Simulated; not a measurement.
# The cost of calculations on AgH2OCl

AgH2OCl has 5 atoms, and is taken here as neutral and with spin multiplicity 1. A geometry optimisation at the B2PLYP/def2-TZVPP level (157 basis functions) needed 1.8 min, on 4 threads of an Intel Xeon at 2.5 GHz (Skylake/Cascade Lake). Every run below took under five minutes.

Neighbour distances at the start: Ag–Cl 2.28 Å, Ag–O 2.22 Å, O–H 0.98 Å. Geometry optimisations, run with an electronic-structure code. Settings: core potential.

| Method | Basis | Energy (hartree) | Dipole (D) | Wall time | Hardware | Notes |
| --- | --- | --- | --- | --- | --- | --- |
| LDA | def2-SVP (73 functions) | −681.13846 | 7.83 | 20 s | 2 threads, Intel Xeon at 2.5 GHz (Skylake/Cascade Lake) |  |
| PBE-D4 | def2-SVP (73 functions) | −683.17661 | 7.95 | 15 s | 2 threads, Intel Xeon at 2.5 GHz (Skylake/Cascade Lake) |  |
| r²SCAN-D4 | def2-TZVPP (157 functions) | −683.71114 | 8.46 | 30 s | 4 threads, Intel Xeon at 2.5 GHz (Skylake/Cascade Lake) |  |
| HF | def2-SVP (73 functions) | −681.46926 | 10.43 | 72 s | 2 threads, Intel Xeon at 2.5 GHz (Skylake/Cascade Lake) |  |
| B3LYP-D4 | def2-TZVPP (157 functions) | −683.80397 | 8.64 | 24 s | 4 threads, Intel Xeon at 2.5 GHz (Skylake/Cascade Lake) |  |
| PBE0-D4 | def2-TZVPP (157 functions) | −683.49124 | 8.75 | 23 s | 4 threads, Intel Xeon at 2.5 GHz (Skylake/Cascade Lake) |  |
| B2PLYP | def2-TZVPP (157 functions) | −683.46362 | – | 1.8 min | 4 threads, Intel Xeon at 2.5 GHz (Skylake/Cascade Lake) | 6 frozen orbitals |

No ratio to PBE-D4/def2-SVP is drawn for the higher levels, since the runs differ in hardware and settings.

The B2PLYP/def2-TZVPP run was launched with `dft run input.yaml --threads 4 --pin off --max-ram 10240MiB --backend cpu --events-out ev --progress --plain --runs-dir out`.

Times are wall-clock times, each measured once on a shared host, where other jobs can slow it. The times of the program are those of a development build of December 2026. Unless noted, its times include a search for a lower state from other starts. The results hold for the settings shown, and need not be converged.
